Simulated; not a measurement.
# Cu3Si at 2 levels of theory: results, times and hardware

The system is a crystal of composition Cu3Si. A relaxation of cell and atoms at the r²SCAN level (4 atoms, 12×12×12 k mesh) took 49 s, on 1 thread of a virtual AMD Turin (Zen 5).

Starting cell: 4 atoms, space group Fm-3m, edges of 4.035 Å, angles of 60°, 11.61 Å³ per atom. Relaxation of cell and atoms, computed with an electronic-structure code. Settings: plane waves to 500 eV with PAW; a 12×12×12 k mesh; no spin polarisation. r²SCAN took 49 s on 1 thread of a virtual AMD Turin (Zen 5). Result: relaxed volume 11.68 Å³/atom, no gap.

Starting cell: 4 atoms, space group Fm-3m, edges of 3.909 Å, angles of 60°, 10.56 Å³ per atom. Relaxation of cell and atoms, run with an electronic-structure code. Settings: plane waves to 420 eV with PAW; a 6×6×6 k mesh; no spin polarisation. PBEsol took 10 s on 1 thread of an Intel Xeon Platinum 8259CL (Cascade Lake). Result: relaxed volume 11.60 Å³/atom, no gap.

The r²SCAN run was launched with `dft run input.yaml --threads 1 --pin off --max-ram 2560MiB --backend cpu --events-out ev --progress --plain --runs-dir out`.

Each time is the wall time of a single run on a host shared with other jobs, which makes it rough. The program was a development build of December 2026, and later builds may differ in speed. Results belong to these settings; their convergence is not shown here.
